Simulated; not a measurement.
# C10H16MnO6: results and run times by method

C10H16MnO6 has 33 atoms, and is taken here as neutral and with spin multiplicity 2. A run at the MP2/def2-SVP level (335 basis functions) took 54 s, on 8 threads of an Intel Xeon 6975P-C (Granite Rapids), building on an earlier run.

Neighbour distances include: Mn–O 1.81 to 1.96 Å, C–O 1.28 to 1.29 Å, C–C 1.41 to 1.51 Å, O–H 0.98 Å. Single points, run with an electronic-structure code. Settings: unrestricted; no search from other starts; started from an earlier run. Hardware for each run: 8 threads of an Intel Xeon 6975P-C (Granite Rapids).
- LDA (def2-TZVP, 637 functions; density fitting): 13 s; energy −1984.38639 hartree
- PBE-D4 (def2-TZVP, 637 functions; density fitting): 21 s; energy −1992.34610 hartree
- r²SCAN-D4 (def2-TZVP, 637 functions; density fitting): 34 s; energy −1993.06306 hartree
- PBE0-D4 (def2-TZVP, 637 functions; density fitting): 76 s; energy −1992.32207 hartree
- MP2 (def2-SVP, 335 functions; 21 frozen orbitals): 54 s; energy −1988.93797 hartree, correlation energy −2.85268 hartree

No ratio to PBE-D4/def2-TZVP is drawn for r²SCAN-D4/def2-TZVP, PBE0-D4/def2-TZVP or MP2/def2-SVP, because of different settings or a start from an earlier run. ⟨S²⟩ of the unrestricted determinant reaches 1.74, against 0.75 for a pure spin state.

The MP2/def2-SVP run was launched with `dft run in.yaml --threads 8 --pin off --events-out ev --progress --plain --max-ram 19148MiB`.

Each time is the wall time of a single run on a host shared with other jobs, which makes it rough. The times of the program are those of a development build of December 2026. Results belong to these settings; their convergence is not shown here.
